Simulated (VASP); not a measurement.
# How long does r²SCAN take for K?

The system is a periodic cell of composition K. A run at the r²SCAN level (2 atoms, 10×10×6 k mesh) needed 5.1 min in VASP, on one NVIDIA H100 GPU and 1 MPI rank on an AMD EPYC 7R13 (Zen 3). Every run below took under ten minutes.

Cell: 2 atoms, edges of 4.414, 4.419 and 8.576 Å, angles of 104.8°, 104.5° and 90°, 78.13 Å³ per atom. Single points with forces and stress, run with VASP 6.6.1. Settings: plane waves to 520 eV with PAW (K_sv); a 10×10×6 k mesh; no spin polarisation.

| Method | Gap (eV) | Pressure (GPa) | Largest force (eV/Å) | Wall time | Hardware | Notes |
| --- | --- | --- | --- | --- | --- | --- |
| PBEsol | none | −0.2 | 0.004 | 5.5 min | 1 MPI rank, Intel Xeon | also fields on a grid |
| r²SCAN | none | 0.0 | 0.005 | 5.1 min | 1 × NVIDIA H100 + 1 MPI rank, AMD EPYC 7R13 (Zen 3) |  |

No cost ratio is given, since the runs differ in hardware and settings. The time of r²SCAN includes a first step with PBE, which took 2.4 min.

Each step of the r²SCAN run was launched with `mpirun -np 1 vasp_std > vasp.out`.

Each time is the wall time of a single run on a shared host, where other jobs can slow it. Other jobs may have used the GPU too. Results belong to these settings; their convergence is not shown here.
